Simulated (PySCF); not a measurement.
# CH10Ge2OSi: results and run times by method

CH10Ge2OSi (SMILES C[O][GeH2][GeH2][SiH3]) has 15 atoms, and is taken here as neutral and with spin multiplicity 1. An NMR calculation at the PBE0/pcSseg-1 level (190 basis functions) needed 27 s in PySCF, on 1 thread of an Arm Neoverse V2. Every run below took under a minute.

Neighbour distances include: Ge–Ge 2.38 Å, Ge–Si 2.35 Å, Ge–O 1.79 Å, C–O 1.40 Å. NMR calculation, run with PySCF 2.14.0 (with in-house routines). Settings: pcSseg-1 (190 functions); density fitting. PBE0 took 27 s on 1 thread of an Arm Neoverse V2. Result: mean C shielding 126.3 ppm, mean H shielding 27.70 ppm, HOMO–LUMO gap 6.86 eV.

Another geometry was used too. Neighbour distances include: Ge–Ge 2.41 Å, Ge–Si 2.35 Å, Ge–O 1.78 Å, C–O 1.40 Å. NMR calculation with field gradients, a triplet excitation and fields on a grid, computed with PySCF 2.14.0 (with in-house routines). Settings: 6-311G** (210 functions); density fitting. LDA took 45 s on 1 thread of an Arm Neoverse V2. Result: mean C shielding 123.6 ppm, mean H shielding 27.06 ppm, HOMO–LUMO gap 4.32 eV.

Each time is the wall time of a single run on a host shared with other jobs, which makes it rough. Results belong to these settings; their convergence is not shown here.
